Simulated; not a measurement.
# Timings for C6H3O5STc: PBE, RPA@PBE and more

C6H3O5STc has 16 atoms, and is taken here as neutral and with spin multiplicity 1. A run at the RPA@PBE/def2-SVP level (218 basis functions) finished in 11 s, on 6 threads of an Intel Xeon at 2.7 GHz, building on an earlier run. Every run below took under a minute.

Neighbour distances include: Tc–S 2.53 Å, Tc–C 1.94 to 2.00 Å, C–S 1.82 Å, C–O 1.14 to 1.15 Å. Single points, run with an electronic-structure code. Settings: no search from other starts. Each run used 6 threads of an Intel Xeon at 2.7 GHz.

| Method | Basis | Energy (hartree) | Correlation energy (hartree) | HOMO–LUMO gap (eV) | Wall time | Notes |
| --- | --- | --- | --- | --- | --- | --- |
| PBE-D4 | def2-SVP (218 functions) | −1084.40223 | – | 1.87 | 3.6 s | core potential; started from an earlier run |
| r²SCAN-D4 | def2-TZVP (436 functions) | −1085.74389 | – | 2.23 | 12 s | core potential; started from an earlier run |
| HF | STO-3G (94 functions) | −5151.73360 | – | 10.16 | 1.9 s |  |
| B3LYP-D4 | def2-TZVP (436 functions) | −1086.09275 | – | 3.43 | 16 s | core potential; started from an earlier run |
| PBE0-D4 | def2-SVP (218 functions) | −1084.34564 | – | 3.81 | 6.5 s | core potential; started from an earlier run |
| MP2 | def2-SVP (218 functions) | −1082.65681 | −2.27740 | – | 7.5 s | 16 frozen orbitals; core potential; started from an earlier run |
| RPA@PBE | def2-SVP (218 functions) | −1083.49857 | −3.28523 | – | 11 s | 16 frozen orbitals; core potential; started from an earlier run |

No ratio to PBE-D4/def2-SVP is drawn for the higher levels, because of different settings or a start from an earlier run.

The RPA@PBE/def2-SVP run was launched with `dft run in.yaml --threads 6 --pin off --events-out ev --progress --plain --max-ram 7833MiB`.

Times are wall-clock times, each measured once on a shared host, where other jobs can slow it. The times of the program are those of a development build of December 2026. Results belong to these settings; their convergence is not shown here.
